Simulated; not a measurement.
# What PBE and CCSDT(Q) cost for SiNHO

SiNHO has 4 atoms, and is taken here as neutral and with spin multiplicity 1. A run at the CCSDT(Q)/cc-pVDZ level (51 basis functions) took 23 s, on 1 thread of an Arm Neoverse V2. Every run below took under a minute.

Neighbour distances: Si–O 1.56 Å, N–O 1.34 Å, N–H 1.03 Å. Single points, run with an electronic-structure code.

| Method | Basis | Energy (hartree) | Correlation energy (hartree) | Wall time | Hardware | Notes |
| --- | --- | --- | --- | --- | --- | --- |
| PBE | cc-pVDZ (51 functions) | −419.66125 | – | 5.5 s | 1 thread, Arm Neoverse V2 | unrestricted |
| r²SCAN | cc-pVDZ (51 functions) | −419.84332 | – | 11 s | 1 thread, Arm Neoverse V2 | unrestricted |
| HF | cc-pVDZ (51 functions) | −418.69879 | – | 1.6 s | 1 thread, Arm Neoverse V2 | unrestricted |
| B3LYP | cc-pVDZ (51 functions) | −419.95211 | – | 4.1 s | 1 thread, Arm Neoverse V2 | unrestricted |
| PBE0 | cc-pVDZ (51 functions) | −419.66642 | – | 4.0 s | 1 thread, Arm Neoverse V2 | unrestricted |
| ωB97M-V | cc-pVDZ (51 functions) | −419.87207 | – | 17 s | 1 thread, Arm Neoverse V2 | unrestricted |
| B2PLYP | cc-pVDZ (51 functions) | −419.68569 | – | 8.0 s | 1 thread, Arm Neoverse V2 | 7 frozen orbitals; unrestricted |
| MP2 | cc-pVDZ (51 functions) | −419.11874 | −0.47215 | 0.69 s | 1 thread, Arm Neoverse V2 | no frozen orbitals |
| RPA@PBE | cc-pVDZ (51 functions) | −419.32099 | −0.71266 | 9.5 s | 1 thread, Arm Neoverse V2 | 7 frozen orbitals; unrestricted |
| CCSD(T) | cc-pVDZ (51 functions) | −419.13787 | −0.43908 | 12 s | 1 thread, Arm Neoverse V2 | 7 frozen orbitals; unrestricted |
| CCSD(T) | def2-TZVPP (118 functions) | −419.31934 | −0.60351 | 9.0 s | 1 × NVIDIA H100 + 2 threads, AMD EPYC 7R13 (Zen 3) | 7 frozen orbitals |
| CCSDT(Q) | cc-pVDZ (51 functions) | −419.15072 | −0.50413 | 23 s | 1 thread, Arm Neoverse V2 | 7 frozen orbitals |

No ratio to PBE/cc-pVDZ is drawn for the higher levels, because of different hardware or settings or searches for a lower state. ⟨S²⟩ of the unrestricted determinant reaches 0.94, against 0.00 for a pure spin state. The T1 diagnostic reaches 0.066, so coupled cluster is less dependable here than usual.

The CCSDT(Q)/cc-pVDZ run was launched with `dft run in.yaml --threads 1 --pin off --events-out ev --progress --plain --max-ram 2393MiB`.

Each time is the wall time of a single run on a shared host, where other jobs can slow it. Other jobs may have used the GPU too. The times of the program are those of a development build of December 2026. Unless noted, its times include a search for a lower state from other starts. The results hold for the settings shown, and need not be converged.
